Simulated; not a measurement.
# C2H5AlF2: results and run times by method

C2H5AlF2 has 10 atoms, and is taken here as neutral and with spin multiplicity 1. A run at the CCSD(T)/def2-TZVPP level (236 basis functions) needed 2.1 min, on 4 threads of an Arm Neoverse V1. Every run below took under five minutes.

Neighbour distances include: Al–F 1.65 to 1.89 Å, Al–C 1.94 Å, C–F 1.61 Å, C–C 1.48 Å. Single points, computed with an electronic-structure code. Each one ran with 4 threads of an Arm Neoverse V1.

| Method | Basis | Energy (hartree) | Correlation energy (hartree) | HOMO–LUMO gap (eV) | Dipole (D) | Wall time | Notes |
| --- | --- | --- | --- | --- | --- | --- | --- |
| PBE-D4 | def2-TZVPP (236 functions) | −521.09575 | – | 5.08 | 2.98 | 2.3 s | also forces |
| r²SCAN-D4 | def2-TZVPP (236 functions) | −521.37589 | – | 5.78 | 3.05 | 4.4 s | also forces |
| B3LYP-D4 | def2-TZVPP (236 functions) | −521.57125 | – | 7.14 | 3.07 | 3.9 s | also forces |
| PBE0-D4 | def2-TZVPP (236 functions) | −521.12838 | – | 7.60 | – | 2.5 s |  |
| ωB97X-V | def2-TZVPP (236 functions) | −521.40133 | – | 12.13 | – | 7.0 s |  |
| B2PLYP | def2-TZVPP (236 functions) | −521.23656 | – | – | – | 4.6 s | 9 frozen orbitals |
| MP2 | def2-QZVPP (448 functions) | −520.65777 | −1.00064 | – | – | 20 s | 9 frozen orbitals |
| CCSD(T) | def2-TZVPP (236 functions) | −520.62243 | −0.98638 | – | – | 2.1 min | 9 frozen orbitals |

At the same numerical settings on the same kind of machine, r²SCAN-D4/def2-TZVPP took about 1.9 times as long as PBE-D4/def2-TZVPP, and B3LYP-D4/def2-TZVPP about 1.7 times. No ratio to PBE-D4/def2-TZVPP is drawn for the other higher levels, since the runs differ in settings.

The CCSD(T)/def2-TZVPP run was launched with `dft run in.yaml --threads 4 --pin off --events-out ev --progress --plain --max-ram 10444MiB`.

Each time is the wall time of a single run on a host shared with other jobs, which makes it rough. The program was a development build of December 2026, and later builds may differ in speed. Unless noted, its times include a search for a lower state from other starts. The results hold for the settings shown, and need not be converged.
